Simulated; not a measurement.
Timings for Ge2Si2H: HF and r²SCAN

Ge2Si2H has 5 atoms, and is taken here as neutral and with spin multiplicity 2. A run at the r²SCAN-D4/def2-SVP level (105 basis functions) finished in 2.8 s, on 2 threads of an Intel Xeon 6975P-C (Granite Rapids).

Neighbour distances: Ge–Si 2.33 to 2.37 Å, Si–Si 2.72 Å, Si–H 1.48 Å. Single points, computed with an electronic-structure code. Settings: unrestricted. Hardware for each run: 2 threads of an Intel Xeon 6975P-C (Granite Rapids).

Method     Basis                     Energy (hartree)  Wall time  Notes
r²SCAN-D4  def2-SVP (105 functions)  −4732.78315       2.8 s      no search from other starts
HF         STO-3G (55 functions)     −4675.13595       6.6 s

No cost ratio is given, since the runs differ in settings.

The r²SCAN-D4/def2-SVP run was launched with:
    dft run input.yaml --threads 2 --pin off --max-ram 4350MiB --events-out events.jsonl --progress --plain --runs-dir runs

Each time is the wall time of a single run on a shared host, where other jobs can slow it. The program was a development build of December 2026, and later builds may differ in speed. Unless noted, its times include a search for a lower state from other starts. Results belong to these settings; their convergence is not shown here.
